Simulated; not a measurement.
# The cost of calculations on CH5FNSn

CH5FNSn (SMILES C[NH][SnH][F]) has 9 atoms, and is taken here as neutral and with spin multiplicity 2. A run at the CCSD(T)/def2-TZVPP level (213 basis functions) took 4.1 min, on 4 threads of an AMD EPYC 9R45 (Zen 5). Every run below took under five minutes.

Neighbour distances include: Sn–F 1.94 Å, Sn–N 2.04 Å, C–N 1.45 Å, Sn–H 1.75 Å. Single points, computed with an electronic-structure code. Settings: unrestricted; core potential. Each one ran with 4 threads of an AMD EPYC 9R45 (Zen 5).

| Method | Basis | Energy (hartree) | Correlation energy (hartree) | Dipole (D) | Wall time | Notes |
| --- | --- | --- | --- | --- | --- | --- |
| LDA | def2-TZVPP (213 functions) | −408.28181 | – | – | 0.70 s |  |
| BLYP-D4 | def2-TZVPP (213 functions) | −410.01173 | – | – | 1.1 s |  |
| B97M-V | def2-TZVPP (213 functions) | −410.05013 | – | – | 3.4 s |  |
| r²SCAN-D4 | def2-TZVPP (213 functions) | −410.08164 | – | 3.48 | 2.0 s | also forces |
| HSE06-D4 | def2-TZVPP (213 functions) | −409.88163 | – | – | 1.6 s |  |
| PBE0-D4 | def2-TZVPP (213 functions) | −409.89287 | – | – | 1.4 s |  |
| r²SCAN0-D4 | def2-TZVPP (213 functions) | −410.02394 | – | – | 2.1 s |  |
| B2PLYP | def2-TZVPP (213 functions) | −409.74821 | – | – | 2.8 s | 7 frozen orbitals |
| MP2 | def2-QZVPP (403 functions) | −409.32644 | −1.21379 | – | 7.5 s | 7 frozen orbitals |
| RPA@PBE | def2-TZVPP (213 functions) | −409.50513 | −1.47187 | – | 2.8 s | 7 frozen orbitals |
| CCSD(T) | def2-TZVPP (213 functions) | −409.10148 | −1.00134 | – | 4.1 min | 7 frozen orbitals |

No ratio to LDA/def2-TZVPP is drawn for the higher levels, because of different settings or searches for a lower state.

The CCSD(T)/def2-TZVPP run was launched with `dft run in.yaml --threads 4 --pin off --events-out ev --progress --plain --max-ram 10444MiB`.

Times are wall-clock times, each measured once on a shared host, where other jobs can slow it. The times of the program are those of a development build of December 2026. Unless noted, its times include a search for a lower state from other starts. The results hold for the settings shown, and need not be converged.
